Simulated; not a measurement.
# The cost of calculations on BeZnSnH2S

BeZnSnH2S has 6 atoms, and is taken here as neutral and with spin multiplicity 1. A run at the r²SCAN-D4/def2-SVP level (94 basis functions) needed 6.3 s, on 1 thread of an Intel Xeon at 2.5 GHz (Skylake/Cascade Lake). Every run below took under a minute.

Neighbour distances include: Zn–Sn 2.74 Å, Sn–S 2.28 Å, Be–Sn 2.83 Å, Be–S 2.09 Å. Single points, computed with an electronic-structure code. Hardware for each run: 1 thread of an Intel Xeon at 2.5 GHz (Skylake/Cascade Lake).
- r²SCAN-D4 (def2-SVP, 94 functions; no search from other starts; core potential): 6.3 s; energy −2407.49083 hartree
- HF (STO-3G, 61 functions): 38 s; energy −8129.31631 hartree

No ratio is drawn from the two times, since the runs differ in settings.

The r²SCAN-D4/def2-SVP run was launched with `dft run input.yaml --threads 1 --pin off --max-ram 2610MiB --events-out events.jsonl --progress --plain --runs-dir runs`.

Times are wall-clock times, each measured once on a host shared with other jobs, which makes it rough. The times of the program are those of a development build of December 2026. Unless noted, its times include a search for a lower state from other starts. Results belong to these settings; their convergence is not shown here.
